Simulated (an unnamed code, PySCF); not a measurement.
# C5H5NO at 3 levels of theory: results, times and hardware

C5H5NO (SMILES C#CC=CNC=O) has 12 atoms, and is taken here as neutral and with spin multiplicity 1. A TDDFT calculation at the PBE0/def2-SVPD level (183 basis functions) finished in PySCF.

Neighbour distances include: C–O 1.20 Å, C–N 1.36 to 1.38 Å, C–C 1.20 to 1.41 Å, N–H 1.01 Å. Single points, computed with the unnamed code. Each one ran with 2 threads of an Intel Xeon at 2.7 GHz.

| Method | Basis | Energy (hartree) | Wall time | Notes |
| --- | --- | --- | --- | --- |
| r²SCAN-D4 | def2-SVP (123 functions) | −323.01875 | 2.1 s | no search from other starts |
| HF | STO-3G (40 functions) | −317.36102 | 0.26 s |  |

No cost ratio is given, since the runs differ in settings.

Another geometry was used too. Neighbour distances include: C–O 1.20 Å, C–N 1.37 to 1.38 Å, C–C 1.22 to 1.42 Å, N–H 1.02 Å. TDDFT calculation with polarisability, run with PySCF 2.14.0 (with in-house routines). Settings: def2-SVPD (183 functions); density fitting; continuum solvent, acetonitrile; PBE0 (6 singlets). Result: lowest singlet excitation 4.73 eV, HOMO–LUMO gap 5.31 eV.

The r²SCAN-D4/def2-SVP run was launched with `dft run input.yaml --threads 2 --pin off --max-ram 4350MiB --events-out events.jsonl --progress --plain --runs-dir runs`.

Each time is the wall time of a single run on a shared host, where other jobs can slow it. The unnamed code was a development build of December 2026, and later builds may differ in speed. Unless noted, its times include a search for a lower state from other starts. Results belong to these settings; their convergence is not shown here.
